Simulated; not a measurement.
The cost of calculations on V2ReRu

The system is a crystal of composition V2ReRu. A relaxation of cell and atoms at the r²SCAN level (4 atoms, 14×14×14 k mesh) took 5.9 min, on 1 thread of an Arm Neoverse V1. Every run below took under ten minutes.

Starting cell: 4 atoms, space group Fm-3m, edges of 4.258 Å, angles of 60°, 13.65 Å³ per atom. Relaxations of cell and atoms, computed with an electronic-structure code. Settings: a 14×14×14 k mesh.

Method  Basis        Relaxed volume (Å³/atom)  Gap (eV)  Net moment (μB)  Wall time  Hardware                                        Notes
PBE     PAW, 420 eV  13.79                     none      –                47 s       1 thread, Intel Xeon Platinum 8375C (Ice Lake)  no spin polarisation
r²SCAN  PAW, 500 eV  13.59                     none      0.63             5.9 min    1 thread, Arm Neoverse V1                       spin-polarised; also populations

No cost ratio is given, since the runs differ in hardware and settings.

The r²SCAN run was launched with:
    dft run input.yaml --threads 1 --pin off --max-ram 2560MiB --backend cpu --events-out ev --progress --plain --runs-dir out

Times are wall-clock times, each measured once on a shared host, where other jobs can slow it. The program was a development build of December 2026, and later builds may differ in speed. With spin, its times can include a search for a lower state. Some runs may not have reached the lowest state. The results hold for the settings shown, and need not be converged.
